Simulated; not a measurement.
CH2GeP at 4 levels of theory: results, times and hardware

CH2GeP (SMILES [CH2]1[P]=[Ge]1) has 5 atoms, and is taken here as neutral and with spin multiplicity 2. A run at the CCSD(T)/def2-SVP level (74 basis functions) took 8.4 s, on 1 thread of an Intel Xeon 6975P-C (Granite Rapids). Every run below took under a minute.

Neighbour distances: Ge–P 2.33 Å, Ge–C 2.00 Å, C–P 1.84 Å, C–H 1.10 Å. Single points, computed with an electronic-structure code. Settings: unrestricted. Each one ran with 1 thread of an Intel Xeon 6975P-C (Granite Rapids).

Method   Basis                       Energy (hartree)  Correlation energy (hartree)  Dipole (D)  Wall time  Notes
PBE0     def2-TZVPD (152 functions)  −2457.18785       –                             1.20        8.7 s      also forces
MP2      def2-TZVPP (149 functions)  −2455.62247       −0.51890                      –           18 s       15 frozen orbitals
CCSD(T)  def2-SVP (74 functions)     −2455.15916       −0.48271                      –           8.4 s      15 frozen orbitals

No ratio to PBE0/def2-TZVPD is drawn for MP2/def2-TZVPP or CCSD(T)/def2-SVP, since the runs differ in settings.

Another geometry was used too. Neighbour distances: Ge–P 2.28 Å, Ge–C 2.01 Å, C–P 1.85 Å, C–H 1.09 Å. Single point, run with an electronic-structure code. Settings: def2-SVP (74 functions); unrestricted; no search from other starts. r²SCAN-D4 took 1.7 s on 1 thread of an Intel Xeon 6975P-C (Granite Rapids). Result: energy −2457.14677 hartree.

The CCSD(T)/def2-SVP run was launched with:
    dft run input.yaml --threads 1 --pin off --max-ram 2610MiB --events-out events.jsonl --progress --plain --runs-dir runs

Each time is the wall time of a single run on a host shared with other jobs, which makes it rough. The times of the program are those of a development build of December 2026. Unless noted, its times include a search for a lower state from other starts. Results belong to these settings; their convergence is not shown here.
